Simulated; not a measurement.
# Timings for SrHf7O15: PBE, HSE06 and more

The system is a supercell of composition SrHf7O15. A run at the HSE06 level (23 atoms, 1×1×1 shifted k mesh) needed 6.5 s, on one NVIDIA H100 GPU and 2 threads of an AMD EPYC 7R13 (Zen 3), building on an earlier run. Every run below took under ten seconds.

Cell: 23 atoms, edges of 7.471, 6.784 and 7.336 Å, angles of 63.8°, 65.7° and 61.7°, 12.35 Å³ per atom. Single points with forces, computed with an electronic-structure code. Settings: a 1×1×1 shifted k mesh; no spin polarisation. Each one ran with one NVIDIA H100 GPU and 2 threads of an AMD EPYC 7R13 (Zen 3).
- PBE (plane waves to 550 eV with PAW (an earlier set)): 2.6 s; gap 3.31 eV, largest force 0.026 eV/Å
- r²SCAN (plane waves to 500 eV with PAW (an earlier set)): 2.8 s; gap 3.69 eV, largest force 0.234 eV/Å
- HSE06 (plane waves to 420 eV with PAW (an earlier set); started from an earlier run; also populations and analysis of states): 6.5 s; gap 4.79 eV, largest force 0.273 eV/Å

No ratio to PBE is drawn for r²SCAN or HSE06, since the runs differ in settings.

Times are wall-clock times, each measured once on a shared host, where other jobs can slow it. Other jobs may have used the GPU too. The program was a development build of December 2026, and later builds may differ in speed. Gaps lie between the cell's highest filled and lowest empty level on the k mesh. The 1×1×1 mesh is coarse, and a denser one would cost more. Results belong to these settings; their convergence is not shown here.
